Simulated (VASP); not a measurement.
# IrGe2Si4 at 2 levels of theory: results, times and hardware

The system is a crystal of composition IrGe2Si4. A run at the r²SCAN level (7 atoms, 12×12×4 k mesh) finished in 19 min in VASP, with 1 MPI rank on an Intel Xeon.

Cell: 7 atoms, space group P3m1, edges of 3.927, 3.927 and 10.688 Å, angles of 90°, 90° and 120°, 20.39 Å³ per atom. Single points with forces and stress, computed with VASP 6.6.1. Settings: a 12×12×4 k mesh; no spin polarisation. Each run used 1 MPI rank on an Intel Xeon.
- PBE (plane waves to 500 eV with PAW (Ge_d, Ir, Si); also fields on a grid): 5.0 min; no gap, pressure 0.0 GPa, largest force 0.008 eV/Å
- r²SCAN (plane waves to 550 eV with PAW (Ge_d, Ir, Si)): 19 min; no gap, pressure −2.1 GPa, largest force 0.137 eV/Å

No cost ratio is given, since the runs differ in settings. The time of r²SCAN includes a first step with PBE, which took 4.9 min.

Each step of the r²SCAN run was launched with `mpirun -np 1 vasp_std > vasp.out`.

Each time is the wall time of a single run on a shared host, where other jobs can slow it. Results belong to these settings; their convergence is not shown here.
